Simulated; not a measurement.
How long does HSE06 take for Ga48AlN46?

The system is a supercell of composition Ga48AlN46 with a charge of −1 per cell. A run at the HSE06 level (95 atoms, 1×1×1 shifted k mesh) took 27 s, on one NVIDIA H100 GPU and 4 threads of an AMD EPYC 7R13 (Zen 3), building on an earlier run. Every run below took under a minute.

Cell: 95 atoms, edges of 11.150, 11.150 and 10.487 Å, angles of 90°, 90° and 120°, 11.88 Å³ per atom. Single points with forces, computed with an electronic-structure code. Settings: no spin polarisation. Each run used one NVIDIA H100 GPU and 4 threads of an AMD EPYC 7R13 (Zen 3).

Method  Basis                         k mesh         Gap (eV)  Largest force (eV/Å)  Wall time  Notes
PBE     PAW (an earlier set), 420 eV  2×2×2 shifted  0.51      0.081                 10 s       started from an earlier run; also populations and analysis of states
r²SCAN  PAW (an earlier set), 500 eV  1×1×1 shifted  0.66      0.279                 3.3 s
HSE06   PAW (an earlier set), 420 eV  1×1×1 shifted  1.17      0.422                 27 s       started from an earlier run; also populations and analysis of states

No ratio to PBE is drawn for r²SCAN or HSE06, since the runs differ in settings.

Each time is the wall time of a single run on a host shared with other jobs, which makes it rough. Other jobs may have used the GPU too. The program was a development build of December 2026, and later builds may differ in speed. Gaps lie between the cell's highest filled and lowest empty level on the k mesh. Results belong to these settings; their convergence is not shown here.
